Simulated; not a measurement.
# The cost of calculations on C5H6ClF

C5H6ClF (SMILES FC1C=CCC1Cl) has 13 atoms, and is taken here as neutral and with spin multiplicity 1. A run at the CCSD(T)/def2-SVP level (132 basis functions) finished in 23 s, on 4 threads of an Arm Neoverse V1.

Neighbour distances: C–Cl 1.81 Å, C–F 1.40 Å, C–C 1.35 to 1.55 Å, C–H 1.10 to 1.11 Å. Single points, run with an electronic-structure code. Each one ran with 4 threads of an Arm Neoverse V1.
- MP2 (def2-TZVPP, 312 functions; 11 frozen orbitals): 11 s; energy −753.12432 hartree, correlation energy −1.25184 hartree
- CCSD(T) (def2-SVP, 132 functions; 11 frozen orbitals): 23 s; energy −752.45619 hartree, correlation energy −1.07992 hartree

No cost ratio is given, since the runs differ in settings.

Another geometry was used too. Neighbour distances: C–Cl 1.78 Å, C–F 1.39 Å, C–C 1.32 to 1.54 Å, C–H 1.07 to 1.10 Å. Single point, computed with an electronic-structure code. Settings: def2-SVP (132 functions); no search from other starts. r²SCAN-D4 took 1.8 s on 4 threads of an Arm Neoverse V1. Result: energy −753.60817 hartree.

The CCSD(T)/def2-SVP run was launched with `dft run input.yaml --threads 4 --pin off --max-ram 7830MiB --events-out events.jsonl --progress --plain --runs-dir runs`.

Each time is the wall time of a single run on a shared host, where other jobs can slow it. The times of the program are those of a development build of December 2026. Unless noted, its times include a search for a lower state from other starts. The results hold for the settings shown, and need not be converged.
